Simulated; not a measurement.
# What ωB97X and ωB97X-V cost for C4H10Cl2InN

C4H10Cl2InN has 18 atoms, and is taken here with a charge of +1 and with spin multiplicity 2. A run at the ωB97X-V/x2c-TZVPPall level (439 basis functions) finished in 64 s, on one NVIDIA H100 GPU and 5 threads of an AMD EPYC 7R13 (Zen 3). Every run below took under ten minutes.

Neighbour distances include: In–Cl 2.31 to 2.32 Å, In–N 2.00 Å, C–N 1.46 Å, C–C 1.52 to 1.53 Å. Single point with forces, computed with an electronic-structure code. Settings: ANO-RCC-VTZP (426 functions); unrestricted. ωB97X took 5.6 min on one NVIDIA H100 GPU and 5 threads of an AMD EPYC 7R13 (Zen 3). Result: energy −7017.53650 hartree.

Another geometry was used too. Neighbour distances include: In–Cl 2.02 to 2.71 Å, In–N 1.80 Å, C–N 1.74 Å, C–C 0.96 to 1.73 Å. No bond of normal length joins C4H7Cl2InN, H, H and H, which come within 1.46 Å. The geometry need not be a minimum. Single point with forces, computed with an electronic-structure code. Settings: x2c-TZVPPall (439 functions); unrestricted. ωB97X-V took 64 s on one NVIDIA H100 GPU and 5 threads of an AMD EPYC 7R13 (Zen 3). Result: energy −7016.04356 hartree.

The ωB97X-V/x2c-TZVPPall run was launched with `dft run in.yaml --threads 5 --pin off --events-out ev --progress --plain --max-ram 66560MiB --backend cuda --devices 0, --max-vram 37GiB`.

Each time is the wall time of a single run on a host shared with other jobs, which makes it rough. Other jobs may have used the GPU too. The times of the program are those of a development build of December 2026. Unless noted, its times include a search for a lower state from other starts. The results hold for the settings shown, and need not be converged.
